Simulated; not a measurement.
# The cost of calculations on GaBNH4

GaBNH4 (SMILES N[BH][GaH+]) has 7 atoms, and is taken here with a charge of +1 and with spin multiplicity 3, which need not be its ground state. A run at the PBE0/def2-TZVPD level (164 basis functions) finished in 20 s, on 1 thread of an Arm Neoverse V2. Every run below took under a minute.

Neighbour distances include: Ga–B 2.10 Å, B–N 1.37 Å, Ga–H 1.55 Å, N–H 1.01 to 1.02 Å. Single point, run with an electronic-structure code. Settings: def2-TZVPD (164 functions); unrestricted. PBE0 took 20 s on 1 thread of an Arm Neoverse V2. Result: energy −2006.15468 hartree.

Another geometry was used too. Neighbour distances include: Ga–B 2.19 Å, B–N 1.35 Å, Ga–H 1.64 Å, N–H 1.01 to 1.02 Å. Single point, computed with an electronic-structure code. Settings: def2-SVP (80 functions); unrestricted; no search from other starts. r²SCAN-D4 took 5.4 s on 1 thread of an Arm Neoverse V2. Result: energy −2006.11134 hartree.

The PBE0/def2-TZVPD run was launched with `dft run input.yaml --threads 1 --pin off --max-ram 2610MiB --events-out events.jsonl --progress --plain --runs-dir runs`.

Each time is the wall time of a single run on a host shared with other jobs, which makes it rough. The times of the program are those of a development build of December 2026. Unless noted, its times include a search for a lower state from other starts. The results hold for the settings shown, and need not be converged.
